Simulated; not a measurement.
# CBeKO2: results and run times by method

CBeKO2 has 5 atoms, and is taken here with a charge of +1 and with spin multiplicity 1. A run at the CCSD(T)/def2-TZVPP level (145 basis functions) finished in 26 s, on 1 thread of an Arm Neoverse V1.

Neighbour distances include: K–O 2.38 to 2.59 Å, K–C 2.78 Å, C–O 1.19 to 1.34 Å, Be–O 1.52 Å. Single points, run with an electronic-structure code. Each run used 1 thread of an Arm Neoverse V1.

| Method | Basis | Energy (hartree) | Wall time | Notes |
| --- | --- | --- | --- | --- |
| r²SCAN-D4 | def2-SVP (75 functions) | −802.66526 | 2.9 s | no search from other starts |
| HF | STO-3G (33 functions) | −792.52781 | 0.22 s |  |

No cost ratio is given, since the runs differ in settings.

Another geometry was used too. Neighbour distances include: K–O 2.73 to 2.78 Å, K–C 3.14 Å, C–O 1.18 to 1.50 Å, Be–O 1.46 Å. Single point, run with an electronic-structure code. Settings: def2-TZVPP (145 functions). CCSD(T) (8 frozen orbitals) took 26 s on 1 thread of an Arm Neoverse V1. Result: energy −802.18815 hartree, correlation energy −0.88007 hartree.

The CCSD(T)/def2-TZVPP run was launched with `dft run input.yaml --threads 1 --pin off --max-ram 2610MiB --events-out events.jsonl --progress --plain --runs-dir runs`.

Times are wall-clock times, each measured once on a host shared with other jobs, which makes it rough. The program was a development build of December 2026, and later builds may differ in speed. Unless noted, its times include a search for a lower state from other starts. The results hold for the settings shown, and need not be converged.
